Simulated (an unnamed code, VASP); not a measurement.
# The cost of calculations on ZnSb2O4

The system is a crystal of composition ZnSb2O4. A relaxation of cell and atoms at the r²SCAN+rVV10 level (7 atoms, 8×8×4 k mesh) needed 2.7 min in the unnamed code, on 4 threads of an Arm Neoverse V1.

Starting cell: 7 atoms, space group C2/m, edges of 6.192, 6.192 and 6.539 Å, angles of 125.9°, 125.9° and 30°, 14.22 Å³ per atom. Relaxation of cell and atoms, computed with the unnamed code. Further output: fields on a grid. Settings: plane waves to 500 eV with PAW; an 8×8×4 k mesh; no spin polarisation. r²SCAN+rVV10 took 2.7 min on 4 threads of an Arm Neoverse V1. Result: relaxed volume 14.10 Å³/atom, gap 2.18 eV.

The cell is the same as at the start above. Single point with forces, stress and fields on a grid, run with VASP 6.6.1. Settings: plane waves to 600 eV with PAW (O, Sb, Zn); a 6×6×4 k mesh; no spin polarisation; PBEsol, with 1 MPI rank on an AMD EPYC (Zen 5). Result: gap 1.73 eV, pressure −0.3 GPa, largest force 0.130 eV/Å.

The r²SCAN+rVV10 run was launched with `dft run input.yaml --threads 4 --pin off --max-ram 4608MiB --backend cpu --events-out ev --progress --plain --runs-dir out`.

Each time is the wall time of a single run on a host shared with other jobs, which makes it rough. The times of the unnamed code are those of a development build of December 2026. Gaps are read on the k mesh, which can miss the band edges. Results belong to these settings; their convergence is not shown here.
